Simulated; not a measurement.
C6H8B2 at 3 levels of theory: results, times and hardware

C6H8B2 (SMILES BC1=C(C=C)BC=C1) has 16 atoms, and is taken here as neutral and with spin multiplicity 1. A run at the CCSD(T)/def2-SVP level (152 basis functions) needed 1.8 min, on 2 threads of an Intel Xeon at 2.5 GHz (Skylake/Cascade Lake). Every run below took under five minutes.

Neighbour distances: C–C 1.36 to 1.51 Å, B–C 1.53 to 1.63 Å, C–H 1.10 to 1.11 Å, B–H 1.21 to 1.22 Å. Single points, run with an electronic-structure code. Each one ran with 2 threads of an Intel Xeon at 2.5 GHz (Skylake/Cascade Lake).

Method   Basis                       Energy (hartree)  Correlation energy (hartree)  Wall time  Notes
MP2      def2-TZVPP (360 functions)  −282.37615        −1.13238                      45 s       8 frozen orbitals
CCSD(T)  def2-SVP (152 functions)    −281.99125        −1.05061                      1.8 min    8 frozen orbitals

No cost ratio is given, since the runs differ in settings.

Another geometry was used too. Neighbour distances: C–C 1.34 to 1.49 Å, B–C 1.53 to 1.61 Å, C–H 1.08 Å, B–H 1.17 Å. Single point, computed with an electronic-structure code. Settings: def2-SVP (152 functions); no search from other starts. r²SCAN-D4 took 6.6 s on 2 threads of an Intel Xeon at 2.5 GHz (Skylake/Cascade Lake). Result: energy −282.66372 hartree, HOMO–LUMO gap 1.46 eV.

The CCSD(T)/def2-SVP run was launched with:
    dft run input.yaml --threads 2 --pin off --max-ram 5220MiB --events-out events.jsonl --progress --plain --runs-dir runs

Times are wall-clock times, each measured once on a host shared with other jobs, which makes it rough. The program was a development build of December 2026, and later builds may differ in speed. Unless noted, its times include a search for a lower state from other starts. Results belong to these settings; their convergence is not shown here.
